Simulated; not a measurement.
# What r²SCAN and CCSD(T) cost for C4H6OSSi

C4H6OSSi (SMILES Oc1sccc1[SiH3]) has 13 atoms, and is taken here as neutral and with spin multiplicity 1. A run at the CCSD(T)/def2-SVP level (136 basis functions) finished in 37 s, on 2 threads of an AMD EPYC 7R43 (Zen 3). Every run below took under a minute.

Neighbour distances include: C–S 1.74 to 1.76 Å, Si–C 1.87 Å, C–O 1.35 Å, C–C 1.38 to 1.44 Å. Single points, run with an electronic-structure code. Hardware for each run: 2 threads of an AMD EPYC 7R43 (Zen 3).

| Method | Basis | Energy (hartree) | Correlation energy (hartree) | Wall time | Notes |
| --- | --- | --- | --- | --- | --- |
| MP2 | def2-TZVPP (323 functions) | −917.54267 | −1.17245 | 21 s | 15 frozen orbitals |
| CCSD(T) | def2-SVP (136 functions) | −916.89716 | −1.03252 | 37 s | 15 frozen orbitals |

No cost ratio is given, since the runs differ in settings.

Another geometry was used too. Neighbour distances include: C–S 1.73 to 1.74 Å, Si–C 1.88 Å, C–O 1.35 Å, C–C 1.35 to 1.42 Å. Single point, run with an electronic-structure code. Settings: def2-SVP (136 functions); no search from other starts. r²SCAN-D4 took 5.1 s on 2 threads of an AMD EPYC 7R43 (Zen 3). Result: energy −918.35545 hartree, HOMO–LUMO gap 4.46 eV.

The CCSD(T)/def2-SVP run was launched with `dft run input.yaml --threads 2 --pin off --max-ram 5220MiB --events-out events.jsonl --progress --plain --runs-dir runs`.

Each time is the wall time of a single run on a host shared with other jobs, which makes it rough. The times of the program are those of a development build of December 2026. Unless noted, its times include a search for a lower state from other starts. Results belong to these settings; their convergence is not shown here.
